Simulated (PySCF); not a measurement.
# How long does WP04 take for CH12N2OSi3?

CH12N2OSi3 (SMILES CN[SiH2]O[SiH2][SiH2]N) has 19 atoms, and is taken here as neutral and with spin multiplicity 1. An NMR calculation at the WP04/pcSseg-1 level (200 basis functions) finished in 32 s in PySCF, on 1 thread of an Arm Neoverse V1.

Neighbour distances include: Si–Si 2.30 Å, Si–O 1.61 to 1.63 Å, Si–N 1.72 to 1.73 Å, C–N 1.44 Å. NMR calculations, computed with PySCF 2.14.0 (with in-house routines). Settings: pcSseg-1 (200 functions); density fitting. Each one ran with 1 thread of an Arm Neoverse V1.
- OLYP (continuum solvent, water): 37 s; mean C shielding 155.4 ppm, mean H shielding 28.16 ppm, HOMO–LUMO gap 4.38 eV
- WP04 (continuum solvent, benzene): 32 s; mean C shielding 145.3 ppm, mean H shielding 28.93 ppm, HOMO–LUMO gap 6.07 eV

No cost ratio is given, since the runs differ in settings.

Times are wall-clock times, each measured once on a host shared with other jobs, which makes it rough. The results hold for the settings shown, and need not be converged.
